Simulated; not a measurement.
# CH4GeSn at 2 levels of theory: results, times and hardware

CH4GeSn (SMILES [CH2]1[Ge][SnH2]1) has 7 atoms, and is taken here as neutral and with spin multiplicity 1. A run at the r²SCAN-D4/def2-SVP level (92 basis functions) took 1.5 s, on 2 threads of an Intel Xeon at 2.7 GHz. Every run below took under ten seconds.

Neighbour distances include: Sn–Ge 2.86 Å, Sn–C 2.33 Å, Ge–C 1.93 Å, Sn–H 1.90 to 1.91 Å. Single points, run with an electronic-structure code. Hardware for each run: 2 threads of an Intel Xeon at 2.7 GHz.
- r²SCAN-D4 (def2-SVP, 92 functions; no search from other starts; core potential): 1.5 s; energy −2331.51667 hartree
- HF (STO-3G, 54 functions): 0.90 s; energy −8054.64559 hartree

No cost ratio is given, since the runs differ in settings.

The r²SCAN-D4/def2-SVP run was launched with `dft run input.yaml --threads 2 --pin off --max-ram 4350MiB --events-out events.jsonl --progress --plain --runs-dir runs`.

Times are wall-clock times, each measured once on a host shared with other jobs, which makes it rough. The times of the program are those of a development build of December 2026. Unless noted, its times include a search for a lower state from other starts. The results hold for the settings shown, and need not be converged.
